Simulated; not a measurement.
# CH5IO: results and run times by method

CH5IO (SMILES CI.O) has 8 atoms, and is taken here as neutral and with spin multiplicity 1. A run at the CCSD(T)/def2-TZVPPD level (221 basis functions) needed 90 s, on 4 threads of an Arm Neoverse V2. Every run below took under five minutes.

Neighbour distances: C–I 2.13 Å, O–H 0.96 Å, C–H 1.09 Å. No bond of normal length joins H2O and CH3I, which come within 2.44 Å. Single points, run with an electronic-structure code. Settings: core potential. Each run used 4 threads of an Arm Neoverse V2.

| Method | Basis | Energy (hartree) | Correlation energy (hartree) | Wall time | Notes |
| --- | --- | --- | --- | --- | --- |
| BLYP-D4 | def2-TZVPPD (221 functions) | −414.01815 | – | 1.6 s |  |
| PBE-D4 | def2-TZVPPD (221 functions) | −413.95440 | – | 1.4 s |  |
| B97M-V | def2-TZVPPD (221 functions) | −414.06289 | – | 6.0 s |  |
| r²SCAN-D4 | def2-TZVPPD (221 functions) | −414.15427 | – | 2.6 s |  |
| B3LYP-D4 | def2-TZVPPD (221 functions) | −414.21414 | – | 1.8 s |  |
| HSE06-D4 | def2-TZVPPD (221 functions) | −413.97912 | – | 1.6 s |  |
| ωB97M-V | def2-TZVPPD (221 functions) | −414.02829 | – | 6.0 s |  |
| B2PLYP | def2-TZVPPD (221 functions) | −413.84860 | – | 3.6 s | 6 frozen orbitals |
| MP2 | def2-QZVPPD (385 functions) | −413.51384 | −1.15235 | 9.5 s | 6 frozen orbitals |
| CCSD(T) | def2-TZVPPD (221 functions) | −413.32530 | −0.97005 | 90 s | 6 frozen orbitals |

On like hardware and at like settings, ωB97M-V/def2-TZVPPD took about 4.5 times as long as PBE-D4/def2-TZVPPD, B2PLYP/def2-TZVPPD about 2.6 times and CCSD(T)/def2-TZVPPD about 66 times. No ratio to PBE-D4/def2-TZVPPD is drawn for MP2/def2-QZVPPD, since the runs differ in settings.

The CCSD(T)/def2-TZVPPD run was launched with `dft run in.yaml --threads 4 --pin off --events-out ev --progress --plain --max-ram 9574MiB`.

Each time is the wall time of a single run on a host shared with other jobs, which makes it rough. The times of the program are those of a development build of December 2026. Unless noted, its times include a search for a lower state from other starts. Results belong to these settings; their convergence is not shown here.
